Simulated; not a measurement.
# The cost of calculations on GaB2H5SO

GaB2H5SO has 10 atoms, and is taken here with a charge of +1 and with spin multiplicity 2. A run at the ωB97M-V/def2-SVPD level (168 basis functions) took 44 s, on 4 threads of an Arm Neoverse V1. Every run below took under a minute.

Neighbour distances include: Ga–B 2.12 Å, B–S 1.81 Å, B–O 1.33 to 1.34 Å, Ga–H 1.58 Å. Single point with forces, run with an electronic-structure code. Settings: def2-SVPD (168 functions); unrestricted. ωB97M-V took 44 s on 4 threads of an Arm Neoverse V1. Result: energy −2450.06419 hartree.

Another geometry was used too. Neighbour distances include: Ga–B 2.12 Å, B–S 1.47 Å, B–O 1.33 to 1.55 Å, Ga–H 1.49 to 1.73 Å. No bond of normal length joins GaB2H4SO and H, which come within 1.49 Å. The geometry need not be a minimum. Single point, computed with an electronic-structure code. Settings: 6-31G* (102 functions); restricted open-shell. PBE0-D3(BJ) took 4.0 s on 4 threads of an Arm Neoverse V1. Result: energy −2449.64524 hartree.

The ωB97M-V/def2-SVPD run was launched with `dft run in.yaml --threads 4 --pin off --events-out ev --progress --plain --max-ram 10444MiB`.

Each time is the wall time of a single run on a shared host, where other jobs can slow it. The times of the program are those of a development build of December 2026. Unless noted, its times include a search for a lower state from other starts. The results hold for the settings shown, and need not be converged.
